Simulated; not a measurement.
# What PBE and r²SCAN cost for ScPd3

The system is a crystal of composition ScPd3. A relaxation of cell and atoms at the r²SCAN level (4 atoms, 10×10×10 k mesh) finished in 61 s, on 1 thread of an Arm Neoverse V2. Every run below took under five minutes.

Starting cell: 4 atoms, space group Pm-3m, edges of 3.969 Å, angles of 90°, 15.63 Å³ per atom. Relaxations of cell and atoms, computed with an electronic-structure code. Settings: no spin polarisation. Each one ran with 1 thread of an Arm Neoverse V2.
- PBE (plane waves to 420 eV with PAW; 4×4×4 mesh): 6.6 s; relaxed volume 16.11 Å³/atom, no gap
- r²SCAN (plane waves to 500 eV with PAW; 10×10×10 mesh; also fields on a grid): 61 s; relaxed volume 15.69 Å³/atom, no gap

No ratio is drawn from the two times, since the runs differ in settings.

The r²SCAN run was launched with `dft run input.yaml --threads 1 --pin off --max-ram 2560MiB --backend cpu --events-out ev --progress --plain --runs-dir out`.

Times are wall-clock times, each measured once on a host shared with other jobs, which makes it rough. The times of the program are those of a development build of December 2026. The results hold for the settings shown, and need not be converged.
